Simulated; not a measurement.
# What PBE and PBE0 cost for K2N2H4

K2N2H4 has 8 atoms, and is taken here with a charge of +1 and with spin multiplicity 2. A run at the PBE0-D4/def2-TZVP level (152 basis functions) finished in 7.0 s, on 4 threads of an Intel Xeon at 2.5 GHz, building on an earlier run. Every run below took under a minute.

Neighbour distances: K–K 3.58 Å, K–N 2.65 Å, N–H 1.03 Å. Single points, computed with an electronic-structure code. Settings: def2-TZVP (152 functions); unrestricted; no search from other starts; started from an earlier run. Hardware for each run: 4 threads of an Intel Xeon at 2.5 GHz.
- PBE-D4: 4.5 s; energy −1311.06889 hartree
- r²SCAN-D4: 10 s; energy −1311.50222 hartree
- PBE0-D4: 7.0 s; energy −1311.15496 hartree

No ratio to PBE-D4 is drawn for r²SCAN-D4 or PBE0-D4, because of a start from an earlier run.

The PBE0-D4 run was launched with `dft run in.yaml --threads 4 --pin off --events-out ev --progress --plain --max-ram 3916MiB`.

Each time is the wall time of a single run on a shared host, where other jobs can slow it. The times of the program are those of a development build of December 2026. Results belong to these settings; their convergence is not shown here.
